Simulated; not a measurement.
# How long does CCSD(T) take for C6H7BN2?

C6H7BN2 (SMILES Bc1cnc(C=C)cn1) has 16 atoms, and is taken here as neutral and with spin multiplicity 1. A run at the CCSD(T)/def2-SVP level (161 basis functions) took 2.2 min, on 2 threads of an Arm Neoverse V2.

Neighbour distances include: C–N 1.33 to 1.37 Å, C–C 1.35 to 1.47 Å, B–C 1.55 Å, C–H 1.10 to 1.11 Å. Single points, run with an electronic-structure code. Hardware for each run: 2 threads of an Arm Neoverse V2.

| Method | Basis | Energy (hartree) | Correlation energy (hartree) | Wall time | Notes |
| --- | --- | --- | --- | --- | --- |
| MP2 | def2-TZVPP (377 functions) | −366.37423 | −1.42940 | 32 s | 9 frozen orbitals |
| CCSD(T) | def2-SVP (161 functions) | −365.82537 | −1.28339 | 2.2 min | 9 frozen orbitals |

No cost ratio is given, since the runs differ in settings.

Another geometry was used too. Neighbour distances include: C–N 1.31 to 1.35 Å, C–C 1.33 to 1.45 Å, B–C 1.55 Å, C–H 1.08 Å. Single point, computed with an electronic-structure code. Settings: def2-SVP (161 functions); no search from other starts. r²SCAN-D4 took 4.8 s on 2 threads of an Arm Neoverse V2. Result: energy −366.65846 hartree, HOMO–LUMO gap 2.40 eV.

The CCSD(T)/def2-SVP run was launched with `dft run input.yaml --threads 2 --pin off --max-ram 5220MiB --events-out events.jsonl --progress --plain --runs-dir runs`.

Times are wall-clock times, each measured once on a host shared with other jobs, which makes it rough. The program was a development build of December 2026, and later builds may differ in speed. Unless noted, its times include a search for a lower state from other starts. Results belong to these settings; their convergence is not shown here.
